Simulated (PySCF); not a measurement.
# C4H13ClS3Si3: results and run times by method

C4H13ClS3Si3 (SMILES C[Si]1(C)S[SiH](Cl)S[Si](C)(C)S1) has 24 atoms, and is taken here as neutral and with spin multiplicity 1. An NMR calculation at the PBE0/pcSseg-1 level (301 basis functions) took 1.8 min in PySCF, on 1 thread of an Arm Neoverse V2. Every run below took under five minutes.

Neighbour distances include: Si–Cl 2.01 Å, Si–S 2.14 to 2.19 Å, Si–C 1.89 to 1.90 Å, Si–H 1.45 Å. NMR calculations, run with PySCF 2.14.0 (with in-house routines). Settings: density fitting. Each one ran with 1 thread of an Arm Neoverse V2.

| Method | Basis | Mean C shielding (ppm) | Mean H shielding (ppm) | HOMO–LUMO gap (eV) | Wall time | Notes |
| --- | --- | --- | --- | --- | --- | --- |
| BLYP | cc-pVDZ (247 functions) | 182.9 | 30.59 | 4.90 | 95 s |  |
| PBE0 | pcSseg-1 (301 functions) | 178.2 | 30.57 | 6.94 | 1.8 min | also field gradients |

No ratio is drawn from the two times, since the runs differ in settings.

Times are wall-clock times, each measured once on a shared host, where other jobs can slow it. Results belong to these settings; their convergence is not shown here.
